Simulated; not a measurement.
Si48CHO95: results and run times by method

The system is a supercell of composition Si48CHO95. A run at the HSE06 level (145 atoms, 1×1×1 k mesh) needed 20 min, on 8 threads of an Arm Neoverse V1, building on an earlier run.

Cell: 145 atoms, edges of 11.362, 14.372 and 14.189 Å, angles of 90°, 90° and 108.4°, 15.16 Å³ per atom. Single points with forces, computed with an electronic-structure code. Settings: a 1×1×1 k mesh; spin-polarised; total moment held. Each one ran with 8 threads of an Arm Neoverse V1.

Method  Basis                         Gap (eV)  Largest force (eV/Å)  Net moment (μB)  Wall time  Notes
PBE     PAW (an earlier set), 420 eV  1.89      0.031                 1.00             28 s       started from an earlier run
r²SCAN  PAW (an earlier set), 500 eV  2.84      0.364                 1.00             1.9 min
HSE06   PAW (an earlier set), 420 eV  3.74      0.441                 1.00             20 min     started from an earlier run; also populations, field gradients and analysis of states

No ratio to PBE is drawn for r²SCAN or HSE06, since the runs differ in settings. The gap is 1.85 eV wider with HSE06 than with PBE.

The HSE06 run was launched with:
    dft run input.yaml --threads 8 --pin off --max-ram 19783MiB --backend cpu --events-out ev --progress --plain --runs-dir out

Times are wall-clock times, each measured once on a host shared with other jobs, which makes it rough. The times of the program are those of a development build of December 2026. With spin, its times can include a search for a lower state. Gaps lie between the cell's highest filled and lowest empty level on the k mesh. The results hold for the settings shown, and need not be converged.
